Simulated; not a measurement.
CH4N2Se: results and run times by method

CH4N2Se (SMILES N=C(N)[SeH]) has 8 atoms, and is taken here as neutral and with spin multiplicity 1. A run at the CCSD(T)/def2-TZVPP level (197 basis functions) finished in 2.4 min, on 2 threads of an Arm Neoverse V1. Every run below took under five minutes.

Neighbour distances: C–Se 1.95 Å, C–N 1.26 to 1.37 Å, Se–H 1.47 Å, N–H 1.01 Å. Single points, run with an electronic-structure code. Each one ran with 2 threads of an Arm Neoverse V1.

Method        Basis                       Energy (hartree)  Correlation energy (hartree)  HOMO–LUMO gap (eV)  Dipole (D)  Wall time  Notes
LDA           def2-TZVPP (197 functions)  −2546.95398       –                             4.45                –           1.6 s
revPBE-D4     def2-TZVPP (197 functions)  −2551.40775       –                             4.52                –           2.7 s
B97M-V        def2-TZVPP (197 functions)  −2551.16938       –                             5.03                –           13 s
r²SCAN-D4     def2-TZVPP (197 functions)  −2551.53424       –                             5.00                1.45        7.0 s      also forces
HF            pcseg-2 (189 functions)     −2548.99479       –                             –                   1.76        1.4 s      no search from other starts; density fitting; also forces
CAM-B3LYP-D4  def2-TZVPP (197 functions)  −2551.68329       –                             8.91                –           4.6 s
HSE06-D4      def2-TZVPP (197 functions)  −2551.16894       –                             5.79                –           4.5 s
PBE0-D4       def2-TZVPP (197 functions)  −2551.17383       –                             6.57                –           4.0 s
PBE-QIDH      def2-TZVPP (197 functions)  −2550.82603       –                             –                   –           8.0 s      12 frozen orbitals
MP2           def2-QZVPP (380 functions)  −2550.23529       −1.19405                      –                   –           28 s       12 frozen orbitals
RPA@PBE       def2-TZVPP (197 functions)  −2550.25460       −1.32101                      –                   –           7.5 s      12 frozen orbitals
CCSD(T)       def2-TZVPP (197 functions)  −2549.89321       −0.90635                      –                   –           2.4 min    12 frozen orbitals

On like hardware and at like settings, PBE-QIDH/def2-TZVPP took about 4.9 times as long as LDA/def2-TZVPP, RPA@PBE/def2-TZVPP about 4.6 times and CCSD(T)/def2-TZVPP about 89 times. No ratio to LDA/def2-TZVPP is drawn for r²SCAN-D4/def2-TZVPP or MP2/def2-QZVPP, since the runs differ in settings.

The CCSD(T)/def2-TZVPP run was launched with:
    dft run in.yaml --threads 2 --pin off --events-out ev --progress --plain --max-ram 4352MiB

Each time is the wall time of a single run on a host shared with other jobs, which makes it rough. The program was a development build of December 2026, and later builds may differ in speed. Unless noted, its times include a search for a lower state from other starts. Results belong to these settings; their convergence is not shown here.
